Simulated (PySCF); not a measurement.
# What BLYP and PBE0 cost for C6H4F2O2

C6H4F2O2 (SMILES O=c1ccocc1C(F)F) has 14 atoms, and is taken here as neutral and with spin multiplicity 1. An NMR calculation at the PBE0/pcSseg-1 level (190 basis functions) took 23 s in PySCF, on 1 thread of an Arm Neoverse V2. Every run below took under a minute.

Neighbour distances: C–F 1.36 Å, C–O 1.21 to 1.34 Å, C–C 1.34 to 1.50 Å, C–H 1.08 to 1.10 Å. NMR calculations, run with PySCF 2.14.0 (with in-house routines). Settings: pcSseg-1 (190 functions); density fitting. Hardware for each run: 1 thread of an Arm Neoverse V2.

| Method | Mean C shielding (ppm) | Mean H shielding (ppm) | HOMO–LUMO gap (eV) | Wall time | Notes |
| --- | --- | --- | --- | --- | --- |
| BLYP | 30.7 | 24.07 | 3.74 | 21 s | continuum solvent, acetone |
| PBE0 | 40.9 | 24.15 | 6.07 | 23 s | also field gradients |

No cost ratio is given, since the runs differ in settings.

Times are wall-clock times, each measured once on a host shared with other jobs, which makes it rough. Results belong to these settings; their convergence is not shown here.
